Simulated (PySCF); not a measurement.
CeH3O3 at 2 levels of theory: results, times and hardware

CeH3O3 has 7 atoms, and is taken here with a charge of −1 and with spin multiplicity 1. A run at the r²SCAN level (88 basis functions) needed 5.9 s in PySCF, on 2 threads of an Arm Neoverse V1, building on an earlier run. Every run below took under ten seconds.

Neighbour distances: Ce–O 2.34 Å, O–H 0.96 Å. Single points with forces, run with PySCF 2.14.0. Settings: Ce lcecp-0-SVP with ECP48, O def2-SVP, H def2-SVP (88 functions); density fitting; 2 f electrons in the core, outside the multiplicity; started from an earlier run. Each one ran with 2 threads of an Arm Neoverse V1.

Method  Energy (hartree)  HOMO–LUMO gap (eV)  Wall time
TPSS    −254.12993        2.85                5.9 s
r²SCAN  −254.00216        3.23                5.9 s

No cost ratio is given, because of a start from an earlier run.

The r²SCAN run was launched with:
    OMP_NUM_THREADS=2 python run.py

Each time is the wall time of a single run on a host shared with other jobs, which makes it rough. Results belong to these settings; their convergence is not shown here.
